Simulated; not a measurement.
# The cost of calculations on Cu34Zn

The system is a supercell of composition Cu34Zn. A run at the r²SCAN level (35 atoms, 3×3×2 k mesh) needed 5.0 s, on one NVIDIA H100 GPU and 2 threads of an AMD EPYC 7R13 (Zen 3). Every run below took under ten seconds.

Cell: 35 atoms, edges of 7.701, 7.701 and 10.268 Å, angles of 60°, 12.30 Å³ per atom. Single points with forces, computed with an electronic-structure code. Settings: a 3×3×2 k mesh; no spin polarisation. Hardware for each run: one NVIDIA H100 GPU and 2 threads of an AMD EPYC 7R13 (Zen 3).
- LDA (plane waves to 420 eV with PAW (an earlier set)): 5.2 s; no gap, largest force 0.125 eV/Å
- PBEsol (plane waves to 420 eV with PAW (an earlier set)): 4.0 s; no gap, largest force 0.075 eV/Å
- r²SCAN (plane waves to 500 eV with PAW (an earlier set)): 5.0 s; no gap, largest force 0.066 eV/Å

No ratio to LDA is drawn for r²SCAN, since the runs differ in settings.

Each time is the wall time of a single run on a shared host, where other jobs can slow it. Other jobs may have used the GPU too. The program was a development build of December 2026, and later builds may differ in speed. The results hold for the settings shown, and need not be converged.
